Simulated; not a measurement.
C3H4CaLi at 3 levels of theory: results, times and hardware

C3H4CaLi has 9 atoms, and is taken here as neutral and with spin multiplicity 2. A run at the CCSD(T)/def2-SVP level (95 basis functions) needed 28 s, on 2 threads of an Arm Neoverse V1. Every run below took under a minute.

Neighbour distances include: Ca–C 2.38 to 2.64 Å, Li–Ca 3.41 Å, C–C 1.39 to 1.43 Å, Li–C 1.97 to 2.14 Å. Single points, run with an electronic-structure code. Settings: unrestricted. Each one ran with 2 threads of an Arm Neoverse V1.

Method   Basis                       Energy (hartree)  Correlation energy (hartree)  Dipole (D)  Wall time  Notes
PBE0     def2-TZVPD (200 functions)  −801.48305        –                             3.62        14 s       also forces
MP2      def2-TZVPP (204 functions)  −800.88024        −0.75410                      –           17 s       8 frozen orbitals
CCSD(T)  def2-SVP (95 functions)     −800.51023        −0.60556                      –           28 s       8 frozen orbitals

No ratio to PBE0/def2-TZVPD is drawn for MP2/def2-TZVPP or CCSD(T)/def2-SVP, since the runs differ in settings.

The CCSD(T)/def2-SVP run was launched with:
    dft run input.yaml --threads 2 --pin off --max-ram 4350MiB --events-out events.jsonl --progress --plain --runs-dir runs

Each time is the wall time of a single run on a shared host, where other jobs can slow it. The times of the program are those of a development build of December 2026. Unless noted, its times include a search for a lower state from other starts. Results belong to these settings; their convergence is not shown here.
